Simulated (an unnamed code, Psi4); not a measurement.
What PBE and r²SCAN cost for C5H10O2

C5H10O2 (SMILES CC1CCOCO1) has 17 atoms, and is taken here as neutral and with spin multiplicity 3, which need not be its ground state.

Neighbour distances: C–O 1.39 to 1.42 Å, C–C 1.51 to 1.52 Å, C–H 1.09 to 1.11 Å. Single points, computed with Psi4 1.11. Settings: 6-31G* (118 functions); unrestricted.

Method  Energy (hartree)  Correlation energy (hartree)  Dipole (D)  Wall time  Hardware                                             Notes
PBE     −346.25646        –                             0.71        4.2 min    1 thread, Intel Xeon Platinum 8259CL (Cascade Lake)  also forces
r²SCAN  −346.47301        –                             0.91        4.1 min    1 thread, AMD EPYC 9B45 (Zen 5)
HF      −344.52122        –                             1.99        11 s       1 thread, Intel Xeon 6975P-C (Granite Rapids)
M06-2X  −346.48359        –                             1.44        8.5 min    1 thread, AMD EPYC 7B13 (Zen 3)                      also forces
PBE0    −346.26304        –                             1.07        5.3 min    1 thread, AMD EPYC 7B13 (Zen 3)                      also forces
B2PLYP  −346.26112        –                             –           3.1 min    1 thread, AMD EPYC 7B13 (Zen 3)                      7 frozen orbitals; density fitting for correlation
MP2     −345.49805        −0.97683                      –           28 s       1 thread, Intel Xeon 6975P-C (Granite Rapids)        7 frozen orbitals

No ratio to PBE is drawn for the higher levels, since the runs differ in hardware or settings.

Another geometry was used too. Neighbour distances: C–O 1.39 to 1.43 Å, C–C 1.52 to 1.53 Å, C–H 1.09 to 1.10 Å. Single point with forces, run with the unnamed code. Settings: def2-TZVPD (355 functions); unrestricted; scalar-relativistic. r²SCAN result: energy −346.85163 hartree, dipole 3.26 D.

The r²SCAN/def2-TZVPD run was launched with:
    dft run in.yaml --threads 2 --pin off --events-out ev --progress --plain --max-ram 32768MiB --backend cuda --devices 0, --max-vram 18GiB

Each time is the wall time of a single run on a host shared with other jobs, which makes it rough. The unnamed code was a development build of December 2026. Results belong to these settings; their convergence is not shown here.
